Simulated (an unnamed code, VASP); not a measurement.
# How long does HSE06 take for PoS?

The system is a crystal of composition PoS. A run at the HSE06 level (2 atoms, 6×6×6 k mesh) needed 71 s in the unnamed code, on 2 threads of an Arm Neoverse V1.

Cell: 2 atoms, space group Pm-3m, edges of 3.600 Å, angles of 90°, 23.33 Å³ per atom. Single points with forces and stress, run with the unnamed code. Settings: plane waves to 600 eV with PAW; no spin polarisation. Hardware for each run: 2 threads of an Arm Neoverse V1.

| Method | k mesh | Gap (eV) | Pressure (GPa) | Wall time | Notes |
| --- | --- | --- | --- | --- | --- |
| PBE | 10×10×10 | none | 0.0 | 2.1 s |  |
| r²SCAN | 10×10×10 | none | −0.3 | 4.9 s |  |
| HSE06 | 6×6×6 | none | −3.3 | 71 s | also populations and fields on a grid |

With matching settings and hardware, r²SCAN took about 2.3 times as long as PBE. No ratio to PBE is drawn for HSE06, since the runs differ in settings.

Another cell: 2 atoms, space group Pm-3m, edges of 3.601 Å, angles of 90°, 23.35 Å³ per atom. Single points, run with VASP 6.6.1. Settings: no spin polarisation.

| Method | Basis | k mesh | Gap (eV) | Pressure (GPa) | Hardware | Notes |
| --- | --- | --- | --- | --- | --- | --- |
| PBE | PAW (Po_d, S), 500 eV | 10×10×10 | none | −0.1 | 1 MPI rank, AMD EPYC 7R13 (Zen 3) |  |
| r²SCAN | PAW (Po_d, S), 550 eV | 10×10×10 | none | −0.4 | 1 MPI rank, Intel Xeon 6975P-C (Granite Rapids) |  |
| HSE06 | PAW (Po_d, S), 400 eV | 6×6×6 | none | −3.8 | 1 MPI rank, AMD EPYC 7R13 (Zen 3) | also fields on a grid |

The HSE06 (unnamed code) run was launched with `dft run input.yaml --threads 2 --pin off --max-ram 3072MiB --backend cpu --events-out ev --progress --plain --runs-dir out`.

Each time is the wall time of a single run on a shared host, where other jobs can slow it. The times of the unnamed code are those of a development build of December 2026. The results hold for the settings shown, and need not be converged.
